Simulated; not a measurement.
# CHGe2: results and run times by method

CHGe2 has 4 atoms, and is taken here as neutral and with spin multiplicity 4, which need not be its ground state. A run at the CCSDT(Q)/cc-pVDZ level (73 basis functions) finished in 5.0 min, on 1 thread of an Arm Neoverse V1. Every run below took under ten minutes.

Neighbour distances: Ge–C 1.78 to 1.79 Å, Ge–H 1.58 Å. Single points, run with an electronic-structure code. Settings: cc-pVDZ (73 functions); unrestricted. Each run used 1 thread of an Arm Neoverse V1.

| Method | Energy (hartree) | Correlation energy (hartree) | Dipole (D) | Wall time | Notes |
| --- | --- | --- | --- | --- | --- |
| BLYP | −4192.56591 | – | – | 24 s |  |
| PBE | −4191.78012 | – | – | 49 s |  |
| B97M-V | −4191.66863 | – | – | 96 s |  |
| r²SCAN | −4192.41324 | – | 0.34 | 1.8 min | also forces |
| HF | −4188.95490 | – | – | 21 s |  |
| B3LYP | −4192.54665 | – | – | 22 s |  |
| PBE0 | −4191.88209 | – | 0.30 | 27 s | also forces |
| ωB97M-V | −4192.20629 | – | 0.36 | 87 s | also forces |
| B2PLYP | −4191.57507 | – | – | 24 s | 29 frozen orbitals |
| MP2 | −4189.17673 | −0.22183 | – | 2.3 s | 29 frozen orbitals; no search from other starts |
| RPA@PBE | −4189.34891 | −0.46602 | – | 85 s | 29 frozen orbitals |
| CCSD(T) | −4189.23849 | −0.28359 | – | 1.9 min | 29 frozen orbitals; also forces |
| CCSDT(Q) | −4189.24361 | −0.28870 | – | 5.0 min | 29 frozen orbitals |

No ratio to PBE is drawn for the higher levels, because of different settings or searches for a lower state. ⟨S²⟩ of the unrestricted determinant reaches 4.01, against 3.75 for a pure spin state. CCSDT(Q) lies 5.12 millihartree below CCSD(T). The T1 diagnostic reaches 0.081, so coupled cluster is less dependable here than usual.

The CCSDT(Q) run was launched with `dft run in.yaml --threads 1 --pin off --events-out ev --progress --plain --max-ram 2393MiB`.

Each time is the wall time of a single run on a shared host, where other jobs can slow it. The times of the program are those of a development build of December 2026. Unless noted, its times include a search for a lower state from other starts. Results belong to these settings; their convergence is not shown here.
